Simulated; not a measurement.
What r²SCAN and CCSD(T) cost for Si3H4Cl2

Si3H4Cl2 (SMILES [SiH3][SiH](Cl)[Si]Cl) has 9 atoms, and is taken here as neutral and with spin multiplicity 1. A run at the CCSD(T)/def2-SVP level (110 basis functions) needed 4.2 s, on 2 threads of an Intel Xeon 6975P-C (Granite Rapids).

Neighbour distances: Si–Cl 2.10 to 2.12 Å, Si–Si 2.35 to 2.41 Å, Si–H 1.49 to 1.50 Å. Single points, computed with an electronic-structure code. Each one ran with 2 threads of an Intel Xeon 6975P-C (Granite Rapids).

Method   Basis                       Energy (hartree)  Correlation energy (hartree)  HOMO–LUMO gap (eV)  Dipole (D)  Wall time  Notes
PBE0     def2-TZVPD (257 functions)  −1790.71754       –                             3.18                0.69        7.5 s      also forces
MP2      def2-TZVPP (266 functions)  −1788.94779       −0.71718                      –                   –           5.7 s      25 frozen orbitals
CCSD(T)  def2-SVP (110 functions)    −1788.23072       −0.62567                      –                   –           4.2 s      25 frozen orbitals

No ratio to PBE0/def2-TZVPD is drawn for MP2/def2-TZVPP or CCSD(T)/def2-SVP, since the runs differ in settings.

Another geometry was used too. Neighbour distances: Si–Cl 2.07 to 2.12 Å, Si–Si 2.31 to 2.35 Å, Si–H 1.47 to 1.48 Å. Single point, computed with an electronic-structure code. Settings: def2-SVP (110 functions); no search from other starts. r²SCAN-D4 took 1.0 s on 2 threads of an Intel Xeon 6975P-C (Granite Rapids). Result: energy −1790.61753 hartree, HOMO–LUMO gap 1.88 eV.

The CCSD(T)/def2-SVP run was launched with:
    dft run input.yaml --threads 2 --pin off --max-ram 4350MiB --events-out events.jsonl --progress --plain --runs-dir runs

Times are wall-clock times, each measured once on a host shared with other jobs, which makes it rough. The program was a development build of December 2026, and later builds may differ in speed. Unless noted, its times include a search for a lower state from other starts. Results belong to these settings; their convergence is not shown here.
